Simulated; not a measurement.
# GaSi2H6O2Cl at 3 levels of theory: results, times and hardware

GaSi2H6O2Cl (SMILES Cl[SiH2]O[SiH2][O][GaH2]) has 12 atoms, and is taken here as neutral and with spin multiplicity 1. A run at the CCSD(T)/def2-SVP level (144 basis functions) took 48 s, on 2 threads of an Intel Xeon Platinum 8259CL (Cascade Lake). Every run below took under a minute.

Neighbour distances include: Ga–O 1.81 Å, Si–Cl 2.05 Å, Si–O 1.63 to 1.69 Å, Ga–H 1.56 Å. Single points, computed with an electronic-structure code. Each run used 2 threads of an Intel Xeon Platinum 8259CL (Cascade Lake).
- MP2 (def2-TZVPP, 320 functions; 26 frozen orbitals): 24 s; energy −3115.30035 hartree, correlation energy −1.13316 hartree
- CCSD(T) (def2-SVP, 144 functions; 26 frozen orbitals): 48 s; energy −3114.32269 hartree, correlation energy −0.97575 hartree

No cost ratio is given, since the runs differ in settings.

Another geometry was used too. Neighbour distances include: Ga–O 1.75 Å, Si–Cl 1.99 Å, Si–O 1.60 to 1.64 Å, Ga–H 1.55 Å. Single point, computed with an electronic-structure code. Settings: def2-SVP (144 functions); no search from other starts. r²SCAN-D4 took 5.1 s on 2 threads of an Intel Xeon Platinum 8259CL (Cascade Lake). Result: energy −3117.42776 hartree, HOMO–LUMO gap 5.11 eV.

The CCSD(T)/def2-SVP run was launched with `dft run input.yaml --threads 2 --pin off --max-ram 6090MiB --events-out events.jsonl --progress --plain --runs-dir runs`.

Each time is the wall time of a single run on a shared host, where other jobs can slow it. The times of the program are those of a development build of December 2026. Unless noted, its times include a search for a lower state from other starts. The results hold for the settings shown, and need not be converged.
